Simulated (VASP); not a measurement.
# InP (F-43m) in VASP: notebook

One crystal, InP, is run at these levels: LMBJ, LDA, PBE; tasks: optimise, elastic constants, optics ip.

Everything below comes from runs of VASP 6.6.1. Logs are shortened: lines on timing, memory, paths and dates and some standing lists are left out, and cuts for length are marked.

## 1. The crystal as given

It takes space group F-43m (No. 216, cubic). Conventional cell: a = 5.861 Å, b = 5.861 Å, c = 5.861 Å, α = 90.00°, β = 90.00°, γ = 90.00°. Around In (site symmetry -43m) lie 4 P at 2.54 Å. P (site symmetry -43m) is surrounded by 4 In at 2.54 Å.

## 2. Optimise, LMBJ

POSCAR reads:

```
InP
1.0
    0.0000000000      2.9305000000      2.9305000000
    2.9305000000      0.0000000000      2.9305000000
    2.9305000000      2.9305000000      0.0000000000
In P
1 1
Direct
    0.0000000000      0.0000000000      0.0000000000
    0.7500000000      0.7500000000      0.7500000000
```

INCAR.step1 reads:

```
SYSTEM = InP
ISMEAR   = 0              ! smearing method
SIGMA    = 0.03           ! smearing width, eV
LWAVE    = .TRUE.         ! write WAVECAR
LCHARG   = .FALSE.        ! write CHGCAR
NBANDS   = 31             ! bands
PREC     = Accurate       ! precision mode
LASPH    = .TRUE.         ! aspherical terms in the spheres
LREAL    = .FALSE.        ! projectors in reciprocal space
ALGO     = Normal         ! electronic algorithm
EDIFF    = 1E-4           ! SCF threshold, eV
NELM     = 120            ! most SCF steps
GGA_COMPAT= .FALSE.      
ENCUT    = 510            ! plane-wave cutoff, eV
EFERMI   = MIDGAP       
GGA      = PE             ! functional
```

INCAR.step2 reads:

```
SYSTEM = InP
METAGGA  = LMBJ           ! meta-GGA
ISMEAR   = 0              ! smearing method
SIGMA    = 0.03           ! smearing width, eV
LWAVE    = .FALSE.        ! write WAVECAR
LCHARG   = .FALSE.        ! write CHGCAR
NBANDS   = 31             ! bands
PREC     = Accurate       ! precision mode
LASPH    = .TRUE.         ! aspherical terms in the spheres
LREAL    = .FALSE.        ! projectors in reciprocal space
ALGO     = Normal         ! electronic algorithm
EDIFF    = 1E-4           ! SCF threshold, eV
NELM     = 120            ! most SCF steps
GGA_COMPAT= .FALSE.      
ENCUT    = 510            ! plane-wave cutoff, eV
EFERMI   = MIDGAP       
LMIXTAU  = .TRUE.       
ISTART   = 1
```

KPOINTS reads:

```
Automatic mesh
0
Gamma
  7 7 7
  0 0 0
```

KPOINTS_OPT reads:

```
path GXWKGLUWLK,UX
5
line-mode
reciprocal
 0.0000000000  0.0000000000  0.0000000000  G
 0.5000000000  0.0000000000  0.5000000000  X

 0.5000000000  0.0000000000  0.5000000000  X
 0.5000000000  0.2500000000  0.7500000000  W

 0.5000000000  0.2500000000  0.7500000000  W
 0.3750000000  0.3750000000  0.7500000000  K

 0.3750000000  0.3750000000  0.7500000000  K
 0.0000000000  0.0000000000  0.0000000000  G

 0.0000000000  0.0000000000  0.0000000000  G
 0.5000000000  0.5000000000  0.5000000000  L

 0.5000000000  0.5000000000  0.5000000000  L
 0.6250000000  0.2500000000  0.6250000000  U

 0.6250000000  0.2500000000  0.6250000000  U
 0.5000000000  0.2500000000  0.7500000000  W

 0.5000000000  0.2500000000  0.7500000000  W
 0.5000000000  0.5000000000  0.5000000000  L

 0.5000000000  0.5000000000  0.5000000000  L
 0.3750000000  0.3750000000  0.7500000000  K

 0.6250000000  0.2500000000  0.6250000000  U
 0.5000000000  0.0000000000  0.5000000000  X
```

Potentials or basis: VASP PAW PBE potentials, release 64 (In_d, P).

Launch:

```sh
$ cat potpaw_PBE.64/In_d/POTCAR potpaw_PBE.64/P/POTCAR > POTCAR
$ cp INCAR.step1 INCAR
$ mpirun -np 1 vasp_std > vasp.out
$ cp INCAR.step2 INCAR
$ mpirun -np 1 vasp_std > vasp.out
```

It took 27 min on 1 thread of Intel Xeon 6975P-C (Granite Rapids), shared host.

Caveat: least setting not reached in the range; the PAW data sets were made with another functional, which shifts forces and pressure a little.

## 3. Elastic constants, LDA

INCAR reads:

```
ALGO = Normal ; EDIFF = 1E-8
ENCUT = 600 ; IBRION = 6
ISIF = 3 ; ISMEAR = -1
LASPH = T ; LCHARG = F
LREAL = F ; LWAVE = F
NBANDS = 16 ; NELM = 60
NFREE = 2 ; NSW = 1
POTIM = 0.015 ; PREC = Accurate
SIGMA = 0.05
```

KPOINTS reads:

```
k-points
0
Gamma
  6 6 6
```

POSCAR is that of step 2.

Potentials or basis: VASP PAW LDA potentials, release 64 (In_d, P).

Launch:

```sh
$ cat potpaw_LDA.64/In_d/POTCAR potpaw_LDA.64/P/POTCAR > POTCAR
$ mpirun -np 1 vasp_std > vasp.out
```

Run time: 9 min. Hardware: 1 thread of Intel Xeon 6975P-C, shared host; peak memory 0.26 GiB.

Results (log left out):

* Elastic constants C11, C12, C44: 96, 51, 45 GPa
* Voigt bulk modulus: 66 GPa
* Highest phonon frequency at Γ, LO-TO splitting left out: 296 cm⁻¹

Phonon frequencies in cm⁻¹ (negative: imaginary):
| q point | frequencies |
| --- | --- |
| (0.000, 0.000, 0.000) | 0 0 0 296 296 296 |

Elastic tensor in Voigt notation (GPa, in the Cartesian axes of the cell as first typed):
```
96 51 51  0  0  0
51 96 51  0  0  0
51 51 96  0  0  0
 0  0  0 45  0  0
 0  0  0  0 45  0
 0  0  0  0  0 45
```

Clamped-ion elastic tensor (GPa):
```
96 51 51  0  0  0
51 96 51  0  0  0
51 51 96  0  0  0
 0  0  0 68  0  0
 0  0  0  0 68  0
 0  0  0  0  0 68
```

Pressure term: the cell is under a tension of 1.2 GPa (a pressure of −1.2 GPa), the mean of the first three numbers on the first "in kB" line of OUTCAR. By the convention of its IBRION = 6 tables, VASP leaves the pressure out of the nine constants of the upper-left block (C11, C12, …, C33). The slopes of stress against strain, which give the moduli and decide stability, include it. So 1.2 GPa was taken from those nine, and the others, such as C44, are unchanged. That makes C11 96 GPa in place of 97, and the Voigt bulk modulus 66 GPa in place of 67.

Caveat: the cell is under stress, which shifts elastic constants.

## 4. Optics ip, PBE

POSCAR is that of step 3.

INCAR.step1 reads:

```
EDIFF = 1E-7
ENCUT = 290
GGA = PE
ISMEAR = 0
KPAR = 4
LASPH = T
LCHARG = T
LWAVE = F
PREC = Accurate
SIGMA = 0.02
```

KPOINTS.step1 reads:

```
k-points
0
Gamma
  8 8 8
```

INCAR.step2 reads:

```
ALGO = Normal
CSHIFT = 0.1
EDIFF = 1E-6
ENCUT = 290
GGA = PE
ICHARG = 11
ISMEAR = 0
KPAR = 4
LASPH = T
LCHARG = F
LOPTICS = T
LWAVE = F
NBANDS = 19
NEDOS = 2000
PREC = Accurate
SIGMA = 0.05
```

KPOINTS.step2 reads:

```
Automatic mesh
0
Gamma
  8 8 8
  0 0 0
```

Potentials or basis: VASP PAW PBE potentials, release 64 (In_d, P).

Launch:

```sh
$ cat potpaw_PBE.64/In_d/POTCAR potpaw_PBE.64/P/POTCAR > POTCAR
$ cp INCAR.step1 INCAR
$ cp KPOINTS.step1 KPOINTS
$ mpirun -np 4 vasp_std > vasp.out
$ cp INCAR.step2 INCAR
$ cp KPOINTS.step2 KPOINTS
$ mpirun -np 4 vasp_std > vasp.out
```

OUTCAR:

```text
CSHIFT = 0.1
   EDIFF = 1E-6
   ENCUT = 290
   GGA = PE
   ICHARG = 11
   ISMEAR = 0
   LASPH = T
   PREC = Accurate

 Found     29 irreducible k-points:

 Following reciprocal coordinates:
            Coordinates               Weight
  0.000000  0.000000  0.000000      1.000000
  0.125000  0.000000  0.000000      8.000000
  0.250000  0.000000  0.000000      8.000000
  0.375000  0.000000  0.000000      8.000000
  0.500000  0.000000  0.000000      4.000000
  0.125000  0.125000  0.000000      6.000000
   k-points           NKPTS =     29   k-points in BZ     NKDIM =     29   number of bands    NBANDS=     19
   number of dos      NEDOS =   2000   number of ions     NIONS =      2
   total plane-waves  NPLWV =  13824
   dimension x,y,z NGX =    24 NGY =   24 NGZ =   24
   dimension x,y,z NGXF=    48 NGYF=   48 NGZF=   48
   ions per type =               1   1
   NGX,Y,Z   is equivalent  to a cutoff of   9.63,  9.63,  9.63 a.u.
   NGXF,Y,Z  is equivalent  to a cutoff of  19.25, 19.25, 19.25 a.u.
 SYSTEM =  unknown system
   PREC   = accura    normal or accurate (medium, high low for compatibility)
   ISTART =      0    job   : 0-new  1-cont  2-samecut
   ICHARG =     11    charge: 1-file 2-atom 10-const
   ISPIN  =      1    spin polarized calculation?
   LNONCOLLINEAR =      F non collinear calculations
   LSORBIT =      F    spin-orbit coupling
   LASPH  =      T    aspherical Exc in radial PAW
   ENCUT  =  290.0 eV  21.31 Ry    4.62 a.u.   5.75  5.75  5.75*2*pi/ulx,y,z
[... 219 lines left out ...]
 -----------------------------------------------------------------------------------
    total drift:                               -0.000002     -0.000002     -0.000002

  FREE ENERGIE OF THE ION-ELECTRON SYSTEM (eV)
  ---------------------------------------------------
  free  energy   TOTEN  =        -8.3777454498 eV

  energy  without entropy=       -8.3777454498  energy(sigma->0) =       -8.37774545

 electrical conductivity sigma (Mega S m-1) (frequency dependency in vasprun.xml)
  --------------------------------------------------------------------------------------
       0.000       0.000      -0.000
       0.000       0.000       0.000
      -0.000       0.000       0.000

  frequency dependent IMAGINARY DIELECTRIC FUNCTION (independent particle, no local field effects) density-density
     E(ev)      X         Y         Z        XY        YZ        ZX
  --------------------------------------------------------------------------------------------------------------
     0.00000     0.00000     0.00000     0.00000     0.00000     0.00000     0.00000
     0.37332     1.06688     1.06688     1.06688     0.00000    -0.00000    -0.00000
     0.74664    10.90219    10.90219    10.90219     0.00000    -0.00000    -0.00000
     1.11995     1.09561     1.09561     1.09561     0.00000    -0.00000    -0.00000
     1.49327     1.33486     1.33486     1.33486     0.00000    -0.00000    -0.00000
     1.86659     9.14717     9.14717     9.14717     0.00000    -0.00000    -0.00000
[... 92 lines left out ...]
    36.58515     0.00148     0.00148     0.00148     0.00000    -0.00000    -0.00000
    36.95847     0.00141     0.00141     0.00141     0.00000    -0.00000    -0.00000

  frequency dependent      REAL DIELECTRIC FUNCTION (independent particle, no local field effects) density-density
     E(ev)        X           Y           Z          XY          YZ          ZX
  --------------------------------------------------------------------------------------------------------------
     0.00000    14.93101    14.93101    14.93101     0.00000    -0.00000    -0.00000
     0.37332    16.25341    16.25341    16.25341     0.00000    -0.00000    -0.00000
     0.74664     9.37142     9.37142     9.37142     0.00000    -0.00000    -0.00000
     1.11995    10.63060    10.63060    10.63060     0.00000    -0.00000    -0.00000
     1.49327    14.21342    14.21342    14.21342     0.00000    -0.00000    -0.00000
     1.86659    12.45012    12.45012    12.45012    -0.00000     0.00000    -0.00000
[... 92 lines left out ...]
    36.58515     0.78485     0.78485     0.78485     0.00000     0.00000     0.00000
    36.95847     0.79025     0.79025     0.79025     0.00000     0.00000     0.00000

  frequency dependent IMAGINARY DIELECTRIC FUNCTION (independent particle, no local field effects) current-current
     E(ev)      X         Y         Z        XY        YZ        ZX
  --------------------------------------------------------------------------------------------------------------
     0.00000   148.99715   148.99715   148.99715     0.00000     0.00000     0.00000
     0.37332     9.23388     9.23388     9.23388     0.00000     0.00000     0.00000
     0.74664    12.76557    12.76557    12.76557     0.00000     0.00000     0.00000
     1.11995     2.80396     2.80396     2.80396     0.00000    -0.00000     0.00000
     1.49327     3.10824     3.10824     3.10824     0.00000    -0.00000     0.00000
     1.86659    10.31147    10.31147    10.31147     0.00000    -0.00000     0.00000
[... 92 lines left out ...]
    36.58515     0.00031     0.00031     0.00031    -0.00000    -0.00000    -0.00000
    36.95847     0.00028     0.00028     0.00028    -0.00000    -0.00000    -0.00000

  frequency dependent      REAL DIELECTRIC FUNCTION (independent particle, no local field effects) current-current
     E(ev)        X           Y           Z          XY          YZ          ZX
  --------------------------------------------------------------------------------------------------------------
     0.00000    14.57461    14.57461    14.57461     0.00000    -0.00000     0.00000
     0.37332    15.65031    15.65031    15.65031     0.00000    -0.00000     0.00000
     0.74664     6.30678     6.30678     6.30678     0.00000    -0.00000     0.00000
     1.11995    10.48850    10.48850    10.48850     0.00000    -0.00000     0.00000
     1.49327    14.05765    14.05765    14.05765     0.00000    -0.00000     0.00000
     1.86659    11.40698    11.40698    11.40698    -0.00000    -0.00000     0.00000
[... 92 lines left out ...]
    36.58515     0.78494     0.78494     0.78494    -0.00000     0.00000    -0.00000
    36.95847     0.79034     0.79034     0.79034    -0.00000     0.00000    -0.00000
```

OUTCAR.step1:

```text
EDIFF = 1E-7
   ENCUT = 290
   GGA = PE
   ISMEAR = 0
   LASPH = T
[... 210 lines left out ...]
 -----------------------------------------------------------------------------------
      0.00000      0.00000      0.00000        -0.000000     -0.000000     -0.000000
      4.39575      4.39575      4.39575         0.000000      0.000000      0.000000
 -----------------------------------------------------------------------------------
    total drift:                               -0.000002     -0.000002     -0.000002

  FREE ENERGIE OF THE ION-ELECTRON SYSTEM (eV)
  ---------------------------------------------------
  free  energy   TOTEN  =        -8.3773798917 eV

  energy  without entropy=       -8.3773798917  energy(sigma->0) =       -8.37737989
```

OSZICAR.step1:

```text
N       E                     dE             d eps       ncg     rms          rms(c)
DAV:   1     0.924741961116E+02    0.92474E+02   -0.63778E+03   759   0.101E+03
DAV:   2    -0.323194600998E+01   -0.95706E+02   -0.92546E+02   809   0.264E+02
DAV:   3    -0.866957757855E+01   -0.54376E+01   -0.54170E+01   964   0.704E+01
DAV:   4    -0.879272736415E+01   -0.12315E+00   -0.12311E+00   923   0.125E+01
DAV:   5    -0.879812440909E+01   -0.53970E-02   -0.53969E-02  1022   0.206E+00    0.575E+00
DAV:   6    -0.840526486174E+01    0.39286E+00   -0.73837E-01  1092   0.148E+01    0.353E+00
DAV:   7    -0.837651656070E+01    0.28748E-01   -0.20349E-01  1000   0.380E+00    0.129E+00
DAV:   8    -0.837663009261E+01   -0.11353E-03   -0.17014E-02   938   0.187E+00    0.347E-01
DAV:   9    -0.837724861151E+01   -0.61852E-03   -0.20285E-03   950   0.703E-01    0.184E-01
DAV:  10    -0.837731778120E+01   -0.69170E-04   -0.21851E-04  1108   0.136E-01    0.132E-01
DAV:  11    -0.837735796937E+01   -0.40188E-04   -0.21663E-05   864   0.386E-02    0.611E-02
DAV:  12    -0.837737946822E+01   -0.21499E-04   -0.57801E-05   842   0.122E-01    0.213E-02
DAV:  13    -0.837737960338E+01   -0.13516E-06   -0.22810E-06   939   0.143E-02    0.194E-02
DAV:  14    -0.837737971363E+01   -0.11025E-06   -0.92649E-07   859   0.104E-02    0.703E-03
DAV:  15    -0.837737990798E+01   -0.19435E-06   -0.96809E-08   662   0.249E-03    0.314E-03
DAV:  16    -0.837737989170E+01    0.16276E-07   -0.15727E-08   422   0.211E-03
   1 F= -.83773799E+01 E0= -.83773799E+01  d E =-.387648E-13
```

It took 16 s on 4 MPI ranks of AMD EPYC 7R43 (Zen 3), shared host; peak memory 0.11 GiB.

The run converged, but some of its settings lie outside the range that counts as converged, so its numbers aren't taken as properties of the crystal.

Results:

```yaml
Band_gap_on_the_k_mesh: 0.71 eV, direct
```

Caveat: the cutoff is under 1.25 times the usual one of these potentials, so pressure, stress and relaxed cells hold a basis-set (Pulay) error; spin-orbit coupling is left out, which moves the levels of the heavy elements.

## 5. Optics ip, PBE

POSCAR is that of step 4.

INCAR.step1 is that of step 4.

KPOINTS.step1 is that of step 4.

INCAR.step2 reads:

```
ALGO = Normal
EDIFF = 1E-6
ENCUT = 290
GGA = PE
ICHARG = 11
ISMEAR = 0
KPAR = 4
LASPH = T
LCHARG = F
LOPTICS = T
LWAVE = F
PREC = Accurate
```

KPOINTS.step2 is that of step 4.

Potentials or basis: VASP PAW PBE potentials, release 64 (In_d, P).

Launch:

```sh
$ cat potpaw_PBE.64/In_d/POTCAR potpaw_PBE.64/P/POTCAR > POTCAR
$ cp INCAR.step1 INCAR
$ cp KPOINTS.step1 KPOINTS
$ mpirun -np 4 vasp_std > vasp.out
$ cp INCAR.step2 INCAR
$ cp KPOINTS.step2 KPOINTS
$ mpirun -np 4 vasp_std > vasp.out
```

OUTCAR:

```text
EDIFF = 1E-6
   ENCUT = 290
   GGA = PE
   ICHARG = 11
   ISMEAR = 0
   LASPH = T
   PREC = Accurate

 Found     29 irreducible k-points:

 Following reciprocal coordinates:
            Coordinates               Weight
  0.000000  0.000000  0.000000      1.000000
  0.125000  0.000000  0.000000      8.000000
  0.250000  0.000000  0.000000      8.000000
  0.375000  0.000000  0.000000      8.000000
[... 220 lines left out ...]
     0.00000     0.00000     0.00000     0.00000     0.00000     0.00000     0.00000
     0.28766     0.96366     0.96366     0.96366     0.00000    -0.00000    -0.00000
     0.57531     5.51023     5.51023     5.51023     0.00000    -0.00000    -0.00000
     0.86297     5.21089     5.21089     5.21089     0.00000    -0.00000    -0.00000
     1.15063     1.33196     1.33196     1.33196     0.00000    -0.00000    -0.00000
     1.43828     1.48364     1.48364     1.48364     0.00000    -0.00000    -0.00000
[... 92 lines left out ...]
    28.19033     0.00235     0.00235     0.00235     0.00000    -0.00000    -0.00000
    28.47799     0.00225     0.00225     0.00225     0.00000    -0.00000    -0.00000

  frequency dependent      REAL DIELECTRIC FUNCTION (independent particle, no local field effects) density-density
     E(ev)        X           Y           Z          XY          YZ          ZX
  --------------------------------------------------------------------------------------------------------------
     0.00000    14.81957    14.81957    14.81957     0.00000    -0.00000    -0.00000
     0.28766    15.62024    15.62024    15.62024     0.00000    -0.00000    -0.00000
     0.57531    15.71464    15.71464    15.71464     0.00000    -0.00000    -0.00000
     0.86297     9.29418     9.29418     9.29418     0.00000     0.00000    -0.00000
     1.15063    10.63640    10.63640    10.63640     0.00000     0.00000    -0.00000
     1.43828    13.54495    13.54495    13.54495     0.00000     0.00000     0.00000
[... 92 lines left out ...]
    28.19033     0.71663     0.71663     0.71663    -0.00000    -0.00000    -0.00000
    28.47799     0.72325     0.72325     0.72325    -0.00000    -0.00000    -0.00000

  frequency dependent IMAGINARY DIELECTRIC FUNCTION (independent particle, no local field effects) current-current
     E(ev)      X         Y         Z        XY        YZ        ZX
  --------------------------------------------------------------------------------------------------------------
     0.00000   103.25405   103.25405   103.25405     0.00000    -0.00000     0.00000
     0.28766    12.69653    12.69653    12.69653     0.00000    -0.00000     0.00000
     0.57531    11.97210    11.97210    11.97210     0.00000    -0.00000     0.00000
     0.86297     6.17965     6.17965     6.17965     0.00000    -0.00000     0.00000
     1.15063     2.91666     2.91666     2.91666     0.00000    -0.00000     0.00000
     1.43828     3.41306     3.41306     3.41306     0.00000     0.00000     0.00000
[... 92 lines left out ...]
    28.19033     0.00034     0.00034     0.00034    -0.00000    -0.00000    -0.00000
    28.47799     0.00031     0.00031     0.00031    -0.00000    -0.00000    -0.00000

  frequency dependent      REAL DIELECTRIC FUNCTION (independent particle, no local field effects) current-current
     E(ev)        X           Y           Z          XY          YZ          ZX
  --------------------------------------------------------------------------------------------------------------
     0.00000    15.15977    15.15977    15.15977    -0.00000    -0.00000    -0.00000
     0.28766    15.58567    15.58567    15.58567    -0.00000    -0.00000    -0.00000
     0.57531    12.33942    12.33942    12.33942    -0.00000    -0.00000    -0.00000
     0.86297     7.73952     7.73952     7.73952    -0.00000    -0.00000    -0.00000
     1.15063    10.73821    10.73821    10.73821    -0.00000    -0.00000    -0.00000
     1.43828    13.62340    13.62340    13.62340    -0.00000    -0.00000    -0.00000
[... 92 lines left out ...]
    28.19033     0.71647     0.71647     0.71647     0.00000     0.00000     0.00000
    28.47799     0.72309     0.72309     0.72309     0.00000     0.00000     0.00000
```

OSZICAR.step1:

```text
N       E                     dE             d eps       ncg     rms          rms(c)
DAV:   1     0.924741961116E+02    0.92474E+02   -0.63778E+03   759   0.101E+03
DAV:   2    -0.323194600998E+01   -0.95706E+02   -0.92546E+02   809   0.264E+02
DAV:   3    -0.866957757855E+01   -0.54376E+01   -0.54170E+01   964   0.704E+01
DAV:   4    -0.879272736415E+01   -0.12315E+00   -0.12311E+00   923   0.125E+01
DAV:   5    -0.879812440909E+01   -0.53970E-02   -0.53969E-02  1022   0.206E+00    0.575E+00
DAV:   6    -0.840526486174E+01    0.39286E+00   -0.73837E-01  1092   0.148E+01    0.353E+00
DAV:   7    -0.837651656070E+01    0.28748E-01   -0.20349E-01  1000   0.380E+00    0.129E+00
DAV:   8    -0.837663009261E+01   -0.11353E-03   -0.17014E-02   938   0.187E+00    0.347E-01
DAV:   9    -0.837724861151E+01   -0.61852E-03   -0.20285E-03   950   0.703E-01    0.184E-01
DAV:  10    -0.837731778120E+01   -0.69170E-04   -0.21851E-04  1108   0.136E-01    0.132E-01
DAV:  11    -0.837735796937E+01   -0.40188E-04   -0.21663E-05   864   0.386E-02    0.611E-02
DAV:  12    -0.837737946822E+01   -0.21499E-04   -0.57801E-05   842   0.122E-01    0.213E-02
DAV:  13    -0.837737960338E+01   -0.13516E-06   -0.22810E-06   939   0.143E-02    0.194E-02
DAV:  14    -0.837737971363E+01   -0.11025E-06   -0.92649E-07   859   0.104E-02    0.703E-03
DAV:  15    -0.837737990798E+01   -0.19435E-06   -0.96809E-08   662   0.249E-03    0.314E-03
DAV:  16    -0.837737989170E+01    0.16276E-07   -0.15727E-08   422   0.211E-03
   1 F= -.83773799E+01 E0= -.83773799E+01  d E =-.387648E-13
```

Wall time 14 s (4 MPI ranks of AMD EPYC 7R43 (Zen 3), shared host); peak memory 0.11 GiB.

These settings aren't checked as converged: the numbers below hold their error.

What came out:

```yaml
Band_gap_on_the_k_mesh: 0.71 eV, direct
```

Caveat: the cutoff is under 1.25 times the usual one of these potentials, so pressure, stress and relaxed cells hold a basis-set (Pulay) error; spin-orbit coupling is left out, which moves the levels of the heavy elements.
